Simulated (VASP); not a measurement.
# Timings for AgSi2: PBE and HSE06

The system is a crystal of composition AgSi2. A run at the HSE06 level (3 atoms, 4×4×3 k mesh) needed 7.9 min in VASP, with 1 MPI rank on an Intel Xeon Platinum 8259CL (Cascade Lake). Every run below took under ten minutes.

Cell: 3 atoms, space group P6/mmm, edges of 3.518, 3.518 and 3.799 Å, angles of 90°, 90° and 120°, 13.57 Å³ per atom. Single points with forces and stress, computed with VASP 6.6.1. Settings: no spin polarisation.
- PBE (plane waves to 520 eV with PAW (Ag, Si); 6×6×5 mesh): 23 s with 1 MPI rank on an Intel Xeon Platinum 8375C (Ice Lake); no gap, pressure 58.4 GPa, largest force 0.007 eV/Å
- HSE06 (plane waves to 400 eV with PAW (Ag, Si); 4×4×3 mesh): 7.9 min with 1 MPI rank on an Intel Xeon Platinum 8259CL (Cascade Lake); no gap, pressure 58.4 GPa, largest force 0.007 eV/Å

No cost ratio is given, since the runs differ in hardware and settings. The time of HSE06 includes a first step with PBE, which took 8.2 s.

Each step of the HSE06 run was launched with `mpirun -np 1 vasp_std > vasp.out`.

Times are wall-clock times, each measured once on a shared host, where other jobs can slow it. The 4×4×3 mesh is coarse, and a denser one would cost more. The results hold for the settings shown, and need not be converged.
